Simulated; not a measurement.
Timings for CH7BO3Si: PBE, CCSD(T) and more

CH7BO3Si (SMILES C[SiH2]OB(O)O) has 13 atoms, and is taken here as neutral and with spin multiplicity 1. A run at the CCSD(T)/def2-TZVPP level (295 basis functions) finished in 10 s, on one NVIDIA H100 GPU and 2 threads of an AMD EPYC 7R13 (Zen 3). Every run below took under a minute.

Neighbour distances include: Si–O 1.66 Å, Si–C 1.86 Å, B–O 1.36 to 1.37 Å, Si–H 1.49 Å. Single points, run with an electronic-structure code. Each run used one NVIDIA H100 GPU and 2 threads of an AMD EPYC 7R13 (Zen 3).

Method     Basis                       Energy (hartree)  Correlation energy (hartree)  HOMO–LUMO gap (eV)  Dipole (D)  Wall time  Notes
PBE-D4     def2-TZVPP (295 functions)  −582.20474        –                             6.84                0.70        3.0 s      also forces
r²SCAN-D4  def2-TZVPP (295 functions)  −582.51868        –                             7.76                0.71        3.6 s      also forces
B3LYP-D4   def2-TZVPP (295 functions)  −582.74063        –                             8.56                0.65        4.0 s      also forces
PBE0-D4    def2-TZVPP (295 functions)  −582.25044        –                             9.12                –           3.3 s
ωB97X-V    def2-TZVPP (295 functions)  −582.55383        –                             13.40               –           6.0 s
B2PLYP     def2-TZVPP (295 functions)  −582.36838        –                             –                   –           6.0 s      10 frozen orbitals
MP2        def2-QZVPP (565 functions)  −581.74266        −1.19078                      –                   –           4.9 s      10 frozen orbitals
CCSD(T)    def2-TZVPP (295 functions)  −581.71214        −1.18374                      –                   –           10 s       10 frozen orbitals

No ratio to PBE-D4/def2-TZVPP is drawn for the higher levels, because of different settings or a GPU on a shared host.

The CCSD(T)/def2-TZVPP run was launched with:
    dft run in.yaml --threads 2 --pin off --events-out ev --progress --plain --max-ram 32768MiB --backend cuda --devices 0, --max-vram 18GiB

Times are wall-clock times, each measured once on a host shared with other jobs, which makes it rough. Other jobs may have used the GPU too. The program was a development build of December 2026, and later builds may differ in speed. Unless noted, its times include a search for a lower state from other starts. Results belong to these settings; their convergence is not shown here.
